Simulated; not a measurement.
# How long does CCSD(T) take for CHSeSi?

CHSeSi has 4 atoms, and is taken here as neutral and with spin multiplicity 2. A run at the CCSD(T)/def2-TZVPP level (135 basis functions) finished in 51 s, on 2 threads of an Intel Xeon Platinum 8259CL (Cascade Lake).

Neighbour distances: Si–Se 2.17 Å, C–Se 2.14 Å, Si–C 1.78 Å, Si–H 1.48 Å. Single points, run with an electronic-structure code. Settings: def2-TZVPP (135 functions); unrestricted. Hardware for each run: 2 threads of an Intel Xeon Platinum 8259CL (Cascade Lake).
- PBE-D4: 10 s; energy −2729.06867 hartree
- r²SCAN-D4: 22 s; energy −2729.55622 hartree
- B3LYP-D4: 8.0 s; energy −2729.67132 hartree
- PBE0-D4: 8.0 s; energy −2729.16050 hartree
- ωB97M-V: 20 s; energy −2729.43825 hartree
- CCSD(T) (15 frozen orbitals): 51 s; energy −2727.64259 hartree, correlation energy −0.56717 hartree

No ratio to PBE-D4 is drawn for the higher levels, because of different settings or searches for a lower state.

The CCSD(T) run was launched with `dft run in.yaml --threads 2 --pin off --events-out ev --progress --plain --max-ram 4352MiB`.

Each time is the wall time of a single run on a shared host, where other jobs can slow it. The program was a development build of December 2026, and later builds may differ in speed. Unless noted, its times include a search for a lower state from other starts. The results hold for the settings shown, and need not be converged.
